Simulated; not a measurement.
# The cost of calculations on SnSiH3F2

SnSiH3F2 (SMILES F[SiH2].[F][SnH]) has 7 atoms, and is taken here as neutral and with spin multiplicity 2. A run at the r²SCAN-D4/def2-SVP level (87 basis functions) finished in 1.5 s, on 2 threads of an Intel Xeon 6975P-C (Granite Rapids). Every run below took under ten seconds.

Neighbour distances: Sn–F 2.07 Å, Si–F 1.65 Å, Sn–H 1.95 Å, Si–H 1.45 Å. No bond of normal length joins SnHF and SiH2F, which come within 2.73 Å. Single points, run with an electronic-structure code. Settings: unrestricted. Each run used 2 threads of an Intel Xeon 6975P-C (Granite Rapids).
- r²SCAN-D4 (def2-SVP, 87 functions; no search from other starts; core potential): 1.5 s; energy −704.99376 hartree
- HF (STO-3G, 49 functions): 1.3 s; energy −6446.59503 hartree

No cost ratio is given, since the runs differ in settings.

The r²SCAN-D4/def2-SVP run was launched with `dft run input.yaml --threads 2 --pin off --max-ram 4350MiB --events-out events.jsonl --progress --plain --runs-dir runs`.

Each time is the wall time of a single run on a shared host, where other jobs can slow it. The times of the program are those of a development build of December 2026. Unless noted, its times include a search for a lower state from other starts. Results belong to these settings; their convergence is not shown here.
